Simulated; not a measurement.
# Timings for CH3ClSiTe: LDA, CCSD(T) and more

CH3ClSiTe (SMILES Cl[SiH]1C[Te]1) has 7 atoms, and is taken here as neutral and with spin multiplicity 1. A run at the CCSD(T)/def2-TZVPP level (207 basis functions) needed 2.6 min, on 2 threads of an Arm Neoverse V2.

Neighbour distances include: Si–Te 2.41 Å, C–Te 2.24 Å, Si–Cl 2.04 Å, Si–C 1.83 Å. Single points, computed with an electronic-structure code. Settings: core potential. Each run used 2 threads of an Arm Neoverse V2.

| Method | Basis | Energy (hartree) | Correlation energy (hartree) | HOMO–LUMO gap (eV) | Dipole (D) | Wall time | Notes |
| --- | --- | --- | --- | --- | --- | --- | --- |
| LDA | def2-TZVPP (207 functions) | −1054.31779 | – | 3.14 | – | 2.0 s |  |
| BLYP-D4 | def2-TZVPP (207 functions) | −1057.65452 | – | 3.10 | – | 3.2 s |  |
| B97M-V | def2-TZVPP (207 functions) | −1057.51797 | – | 3.58 | – | 16 s |  |
| r²SCAN-D4 | def2-TZVPP (207 functions) | −1057.74807 | – | 3.56 | 1.29 | 8.0 s | also forces |
| BHLYP-D4 | def2-TZVPP (207 functions) | −1057.64426 | – | 6.71 | – | 4.8 s |  |
| HSE06-D4 | def2-TZVPP (207 functions) | −1057.39926 | – | 4.23 | – | 4.8 s |  |
| PBE0-D4 | def2-TZVPP (207 functions) | −1057.41774 | – | 4.99 | – | 4.3 s |  |
| B2PLYP | def2-TZVPP (207 functions) | −1057.25535 | – | – | – | 8.5 s | 15 frozen orbitals |
| MP2 | def2-QZVPP (369 functions) | −1056.29954 | −1.14082 | – | – | 24 s | 15 frozen orbitals |
| RPA@PBE | def2-TZVPP (207 functions) | −1056.46653 | −1.38310 | – | – | 7.0 s | 15 frozen orbitals |
| CCSD(T) | def2-TZVPP (207 functions) | −1056.11581 | −0.98216 | – | – | 2.6 min | 15 frozen orbitals |

At the same numerical settings on the same kind of machine, B2PLYP/def2-TZVPP took about 4.2 times as long as LDA/def2-TZVPP, RPA@PBE/def2-TZVPP about 3.5 times and CCSD(T)/def2-TZVPP about 77 times. No ratio to LDA/def2-TZVPP is drawn for r²SCAN-D4/def2-TZVPP or MP2/def2-QZVPP, since the runs differ in settings.

The CCSD(T)/def2-TZVPP run was launched with `dft run in.yaml --threads 2 --pin off --events-out ev --progress --plain --max-ram 4352MiB`.

Each time is the wall time of a single run on a shared host, where other jobs can slow it. The program was a development build of December 2026, and later builds may differ in speed. Unless noted, its times include a search for a lower state from other starts. The results hold for the settings shown, and need not be converged.
